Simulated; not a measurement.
# What r²SCAN and CCSD(T) cost for C3H8BCl

C3H8BCl (SMILES BC(Cl)CC) has 13 atoms, and is taken here as neutral and with spin multiplicity 1. A run at the CCSD(T)/def2-SVP level (114 basis functions) took 7.5 s, on 2 threads of an Intel Xeon 6975P-C (Granite Rapids).

Neighbour distances include: C–Cl 1.83 Å, C–C 1.53 Å, B–C 1.56 Å, C–H 1.10 to 1.11 Å. Single points, computed with an electronic-structure code. Each run used 2 threads of an Intel Xeon 6975P-C (Granite Rapids).

| Method | Basis | Energy (hartree) | Correlation energy (hartree) | Wall time | Notes |
| --- | --- | --- | --- | --- | --- |
| MP2 | def2-TZVPP (278 functions) | −603.30503 | −0.81561 | 6.6 s | 9 frozen orbitals |
| CCSD(T) | def2-SVP (114 functions) | −602.91102 | −0.73451 | 7.5 s | 9 frozen orbitals |

No ratio is drawn from the two times, since the runs differ in settings.

Another geometry was used too. Neighbour distances include: C–Cl 1.81 Å, C–C 1.52 to 1.53 Å, B–C 1.57 Å, C–H 1.09 to 1.10 Å. Single point, run with an electronic-structure code. Settings: def2-SVP (114 functions); no search from other starts. r²SCAN-D4 took 1.5 s on 2 threads of an Intel Xeon 6975P-C (Granite Rapids). Result: energy −603.78018 hartree, HOMO–LUMO gap 4.41 eV.

The CCSD(T)/def2-SVP run was launched with `dft run input.yaml --threads 2 --pin off --max-ram 5220MiB --events-out events.jsonl --progress --plain --runs-dir runs`.

Each time is the wall time of a single run on a host shared with other jobs, which makes it rough. The program was a development build of December 2026, and later builds may differ in speed. Unless noted, its times include a search for a lower state from other starts. Results belong to these settings; their convergence is not shown here.
